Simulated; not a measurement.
How long does CCSD(T) take for C2H6S2Zn?

C2H6S2Zn has 11 atoms, and is taken here with a charge of +1 and with spin multiplicity 2. A run at the CCSD(T)/def2-TZVPP level (294 basis functions) needed 50 s, on one NVIDIA H100 GPU and 2 threads of an AMD EPYC 7R13 (Zen 3). Every run below took under a minute.

Neighbour distances: Zn–S 2.16 Å, C–S 1.82 Å, C–H 1.09 Å. Single points, computed with an electronic-structure code. Settings: unrestricted. Hardware for each run: one NVIDIA H100 GPU and 2 threads of an AMD EPYC 7R13 (Zen 3).

Method     Basis                       Energy (hartree)  Correlation energy (hartree)  Wall time  Notes
PBE-D4     def2-TZVPP (294 functions)  −2654.70314       –                             11 s
r²SCAN-D4  def2-TZVPP (294 functions)  −2655.29619       –                             15 s
B3LYP-D4   def2-TZVPP (294 functions)  −2655.50942       –                             11 s
PBE0-D4    def2-TZVPP (294 functions)  −2654.78592       –                             15 s
ωB97M-V    def2-TZVPP (294 functions)  −2655.19955       –                             15 s
B2PLYP     def2-TZVPP (294 functions)  −2654.78086       –                             20 s       21 frozen orbitals
MP2        def2-QZVPP (534 functions)  −2653.24030       −1.25164                      19 s       21 frozen orbitals
CCSD(T)    def2-TZVPP (294 functions)  −2653.14212       −1.22225                      50 s       21 frozen orbitals

No ratio to PBE-D4/def2-TZVPP is drawn for the higher levels, because of different settings or searches for a lower state.

The CCSD(T)/def2-TZVPP run was launched with:
    dft run in.yaml --threads 2 --pin off --events-out ev --progress --plain --max-ram 32768MiB --backend cuda --devices 0, --max-vram 18GiB

Times are wall-clock times, each measured once on a shared host, where other jobs can slow it. Other jobs may have used the GPU too. The program was a development build of December 2026, and later builds may differ in speed. Unless noted, its times include a search for a lower state from other starts. The results hold for the settings shown, and need not be converged.
